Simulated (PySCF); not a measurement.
# What PBE and CCSD(T) cost for C4H3S

C4H3S (SMILES C#CC(=C)[S-]) has 8 atoms, and is taken here with a charge of −1 and with spin multiplicity 1. A run at the CCSD(T)/6-311G** level (116 basis functions) finished in 94 s in PySCF, on 1 thread of an Intel Xeon at 2.7 GHz.

Neighbour distances: C–S 1.72 Å, C–C 1.20 to 1.42 Å, C–H 1.05 to 1.08 Å. Single points, run with PySCF 2.14.0. Each one ran with 1 thread of an Intel Xeon at 2.7 GHz.

| Method | Basis | Energy (hartree) | Correlation energy (hartree) | HOMO–LUMO gap (eV) | Wall time | Notes |
| --- | --- | --- | --- | --- | --- | --- |
| PBE | def2-SVP (89 functions) | −551.74724 | – | 2.48 | 36 s | also forces |
| HF | def2-SVP (89 functions) | −550.42382 | – | 10.00 | 8.1 s | also forces |
| B3LYP | 6-31G* (85 functions) | −552.35949 | – | 4.15 | 33 s | Cartesian functions; also forces |
| PBE0 | def2-SVP (89 functions) | −551.79114 | – | 4.30 | 31 s | also forces |
| MP2 | 6-311+G** (136 functions) | −551.40647 | −0.68097 | – | 70 s | 9 frozen orbitals; also forces |
| CCSD(T) | 6-311G** (116 functions) | −551.45973 | −0.74065 | – | 94 s | 9 frozen orbitals |

On like hardware and at like settings, PBE0/def2-SVP took about 0.86 times as long as PBE/def2-SVP. A ratio under one can come from fewer iterations or a quieter host. No ratio to PBE/def2-SVP is drawn for B3LYP/6-31G*, MP2/6-311+G** or CCSD(T)/6-311G**, since the runs differ in settings. The highest filled level lies above zero in at least one run, where the extra charge is then held only by the finite basis.

The CCSD(T)/6-311G** run was launched with `OMP_NUM_THREADS=1 python job.py`.

Each time is the wall time of a single run on a shared host, where other jobs can slow it. Results belong to these settings; their convergence is not shown here.
